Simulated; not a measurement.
# What PBEsol and HSE06 cost for Zn31GeS32

The system is a supercell of composition Zn31GeS32. A run at the HSE06 level (64 atoms, 1×1×1 shifted k mesh) finished in 33 s, on one NVIDIA GB300 GPU and 8 threads of an Arm Neoverse V2. Every run below took under a minute.

Cell: 64 atoms, edges of 10.713 Å, angles of 90°, 19.21 Å³ per atom. Single point with forces, populations and analysis of states, run with an electronic-structure code. Settings: plane waves to 420 eV with PAW; a 1×1×1 shifted k mesh; no spin polarisation; symmetry off. HSE06 took 33 s on one NVIDIA GB300 GPU and 8 threads of an Arm Neoverse V2. Result: gap 2.83 eV, largest force 0.153 eV/Å.

Starting cell: 64 atoms, edges of 10.713 Å, angles of 90°, 19.21 Å³ per atom. Its atoms' positions may differ from those above. Relaxation of the atoms, computed with an electronic-structure code. Further output: populations. Settings: plane waves to 420 eV with PAW; a 1×1×1 shifted k mesh; no spin polarisation; symmetry off. PBEsol took 8.0 s on one NVIDIA GB300 GPU and 8 threads of an Arm Neoverse V2. Result: gap 1.97 eV.

The HSE06 run was launched with `dft run in.yaml --threads 8 --pin off --max-ram 118750MiB --runs-dir r --events-out ev --progress --plain --backend cuda --devices 0,`.

Each time is the wall time of a single run on a host shared with other jobs, which makes it rough. Other jobs may have used the GPU too. The times of the program are those of a development build of December 2026. Gaps lie between the cell's highest filled and lowest empty level on the k mesh. The results hold for the settings shown, and need not be converged.
